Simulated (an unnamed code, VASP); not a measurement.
CaGe3 at 2 levels of theory: results, times and hardware

The system is a crystal of composition CaGe3. A run at the PBE0 level (4 atoms, 3×3×3 k mesh) finished in 9.0 min in VASP, with 1 MPI rank on an Intel Xeon 6975P-C (Granite Rapids).

Cell: 4 atoms, space group Pm-3m, edges of 4.270 Å, angles of 90°, 19.47 Å³ per atom. Single point, computed with VASP 6.6.1. Settings: plane waves to 410 eV with PAW (Ca_sv, Ge_d); a 3×3×3 k mesh; no spin polarisation. PBE0 took 9.0 min with 1 MPI rank on an Intel Xeon 6975P-C (Granite Rapids). Result: no gap, pressure −0.2 GPa.

The time of PBE0 includes a first step with PBE, which took 4.9 s.

The starting cell is the same as above. Relaxation of cell and atoms, computed with the unnamed code. Further output: DOS, Bader charges, populations and fields on a grid. Settings: plane waves to 420 eV with PAW; an 8×8×8 k mesh; no spin polarisation; started from an earlier run. PBE result: relaxed volume 20.61 Å³/atom, no gap.

Each step of the PBE0 run was launched with:
    mpirun -np 1 vasp_std > vasp.out

Times are wall-clock times, each measured once on a shared host, where other jobs can slow it. The 3×3×3 mesh is coarse, and a denser one would cost more. The results hold for the settings shown, and need not be converged.
